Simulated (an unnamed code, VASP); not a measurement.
Ga5Al3O12: results and run times by method

The system is a periodic cell of composition Ga5Al3O12. A run at the HSE06 level (120 atoms, 1×1×1 shifted k mesh) finished in 62 s in the unnamed code, on one NVIDIA GB300 GPU and 8 threads of an Arm Neoverse V2.

Cell: 120 atoms, space group P1, edges of 12.109, 8.995 and 11.489 Å, angles of 90°, 103.8° and 90°, 10.13 Å³ per atom. Single point with forces, populations and analysis of states, run with the unnamed code. Settings: plane waves to 420 eV with PAW; a 1×1×1 shifted k mesh; no spin polarisation; symmetry off. HSE06 took 62 s on one NVIDIA GB300 GPU and 8 threads of an Arm Neoverse V2. Result: gap 5.64 eV, largest force 0.200 eV/Å.

The cell is the same as above. Single point with forces, stress and fields on a grid, run with VASP 6.6.1. Settings: plane waves to 700 eV with PAW (Al, Ga_d, O); a 1×1×1 shifted k mesh; no spin polarisation; symmetry off. PBEsol result: gap 3.73 eV, pressure 0.0 GPa, largest force 0.030 eV/Å.

The HSE06 run was launched with:
    dft run in.yaml --threads 8 --pin off --max-ram 118750MiB --runs-dir r --events-out ev --progress --plain --backend cuda --devices 0,

Each time is the wall time of a single run on a shared host, where other jobs can slow it. Other jobs may have used the GPU too. The unnamed code was a development build of December 2026, and later builds may differ in speed. Gaps are read on the k mesh, which can miss the band edges. The 1×1×1 mesh is coarse, and a denser one would cost more. The results hold for the settings shown, and need not be converged.
